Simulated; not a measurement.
# How long does PBE0 take for C14H10IN3?

C14H10IN3 has 28 atoms, and is taken here with a charge of −1 and with spin multiplicity 2. A run at the PBE0-D4/def2-TZVP level (637 basis functions) took 12 s, on one NVIDIA H100 GPU and 2 threads of an AMD EPYC 7R13 (Zen 3). Every run below took under a minute.

Neighbour distances: C–I 2.15 Å, C–N 1.19 to 1.30 Å, C–C 1.40 Å, C–H 1.10 Å. No bond of normal length joins C2N3 and C12H10I, which come within 2.47 Å. Single points, run with an electronic-structure code. Settings: def2-TZVP (637 functions); unrestricted; no search from other starts; density fitting; core potential. Each run used one NVIDIA H100 GPU and 2 threads of an AMD EPYC 7R13 (Zen 3).

| Method | Energy (hartree) | Wall time | Notes |
| --- | --- | --- | --- |
| PBE-D4 | −1000.79661 | 6.0 s | started from an earlier run |
| PBE0-D4 | −1000.83367 | 12 s |  |
| ωB97X-V | −1001.39616 | 15 s | started from an earlier run |

No ratio to PBE-D4 is drawn for PBE0-D4 or ωB97X-V, because of different settings or a start from an earlier run. The highest filled level lies above zero in at least one run, where the extra charge is then held only by the finite basis.

The PBE0-D4 run was launched with `dft run in.yaml --threads 2 --pin off --events-out ev --progress --plain --max-ram 32768MiB --backend cuda --devices 0, --max-vram 18GiB`.

Each time is the wall time of a single run on a shared host, where other jobs can slow it. Other jobs may have used the GPU too. The program was a development build of December 2026, and later builds may differ in speed. The results hold for the settings shown, and need not be converged.
